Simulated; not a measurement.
# CH7MoN3 at 7 levels of theory: results, times and hardware

CH7MoN3 has 12 atoms, and is taken here as neutral and with spin multiplicity 1. A run at the CCSD(T)/def2-TZVP level (206 basis functions) needed 2.0 min, on 4 threads of an Arm Neoverse V2, building on an earlier run. Every run below took under five minutes.

Neighbour distances: Mo–N 1.96 Å, Mo–C 1.73 Å, N–H 1.02 to 1.03 Å, C–H 1.10 Å. Single points, run with an electronic-structure code. Settings: def2-TZVP (206 functions); no search from other starts; core potential; started from an earlier run. Each one ran with 4 threads of an Arm Neoverse V2.

| Method | Energy (hartree) | Correlation energy (hartree) | HOMO–LUMO gap (eV) | Dipole (D) | Wall time | Notes |
| --- | --- | --- | --- | --- | --- | --- |
| PBE-D4 | −274.71112 | – | 4.08 | 1.91 | 1.9 s | also forces |
| r²SCAN-D4 | −274.83849 | – | 4.45 | – | 3.1 s |  |
| PBE0-D4 | −274.65441 | – | 6.14 | – | 2.1 s |  |
| r²SCAN0-D4 | −274.73470 | – | 6.39 | – | 3.5 s |  |
| ωB97X-V | −274.78138 | – | 10.26 | – | 7.0 s |  |
| RPA@PBE | −274.73062 | −1.93985 | – | – | 4.1 s | 4 frozen orbitals |
| CCSD(T) | −274.23004 | −1.36562 | – | – | 2.0 min | 4 frozen orbitals |

No ratio to PBE-D4 is drawn for the higher levels, since the runs differ in settings.

The CCSD(T) run was launched with `dft run in.yaml --threads 4 --pin off --events-out ev --progress --plain --max-ram 4787MiB`.

Times are wall-clock times, each measured once on a host shared with other jobs, which makes it rough. The times of the program are those of a development build of December 2026. Results belong to these settings; their convergence is not shown here.
